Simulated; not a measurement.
CHGeMgS at 2 levels of theory: results, times and hardware

CHGeMgS (SMILES [CH]1=[S]2[Mg][Ge-]12) has 5 atoms, and is taken here with a charge of −1 and with spin multiplicity 1. A run at the r²SCAN-D4/def2-SVPD level (114 basis functions) took 3.6 s, on 2 threads of an Intel Xeon at 2.5 GHz (Skylake/Cascade Lake).

Neighbour distances include: Ge–S 2.33 Å, Mg–Ge 2.47 Å, Ge–C 1.94 Å, Mg–S 2.80 Å. Single points, run with an electronic-structure code. Each run used 2 threads of an Intel Xeon at 2.5 GHz (Skylake/Cascade Lake).

Method     Basis                      Energy (hartree)  Wall time  Notes
r²SCAN-D4  def2-SVPD (114 functions)  −2713.40428       3.6 s      no search from other starts
HF         STO-3G (42 functions)      −2679.66023       0.80 s

No cost ratio is given, since the runs differ in settings.

The r²SCAN-D4/def2-SVPD run was launched with:
    dft run input.yaml --threads 2 --pin off --max-ram 4350MiB --events-out events.jsonl --progress --plain --runs-dir runs

Each time is the wall time of a single run on a shared host, where other jobs can slow it. The program was a development build of December 2026, and later builds may differ in speed. Unless noted, its times include a search for a lower state from other starts. Results belong to these settings; their convergence is not shown here.
